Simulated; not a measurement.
What PBE and HSE06 cost for CsSnBr3

The system is a crystal of composition CsSnBr3. A run at the HSE06 level (20 atoms, 2×2×2 k mesh) finished in 2.3 min, on one NVIDIA H100 GPU and 2 threads of an AMD EPYC 7R13 (Zen 3).

Cell: 20 atoms, space group Pnma, edges of 8.248, 11.663 and 8.144 Å, angles of 90°, 39.17 Å³ per atom. Single points with forces, stress and bands on a path, computed with an electronic-structure code. Settings: no spin polarisation. Each one ran with one NVIDIA H100 GPU and 2 threads of an AMD EPYC 7R13 (Zen 3).

Method  Basis        k mesh  Gap (eV)  Pressure (GPa)  Largest force (eV/Å)  Wall time  Notes
PBE     PAW, 420 eV  4×2×4   0.81      0.7             0.025                 12 s       also fields on a grid
r²SCAN  PAW, 500 eV  4×2×4   1.00      0.0             0.003                 8.4 s
HSE06   PAW, 420 eV  2×2×2   1.29      0.4             0.042                 2.3 min
PBE0    PAW, 420 eV  2×2×2   1.90      0.4             0.044                 2.5 min    also fields on a grid

No ratio to PBE is drawn for r²SCAN, HSE06 or PBE0, since the runs differ in settings.

Starting cell: 20 atoms, space group Pnma, edges of 8.355, 11.770 and 8.228 Å, angles of 90°, 40.46 Å³ per atom. Relaxation of cell and atoms, run with an electronic-structure code. Settings: plane waves to 500 eV with PAW; a 4×2×4 k mesh; no spin polarisation. r²SCAN took 28 s on one NVIDIA H100 GPU and 2 threads of an AMD EPYC 7R13 (Zen 3). Result: relaxed volume 39.17 Å³/atom, gap 1.00 eV.

Times are wall-clock times, each measured once on a shared host, where other jobs can slow it. Other jobs may have used the GPU too. The program was a development build of December 2026, and later builds may differ in speed. Gaps are read on the k mesh, which can miss the band edges. The results hold for the settings shown, and need not be converged.
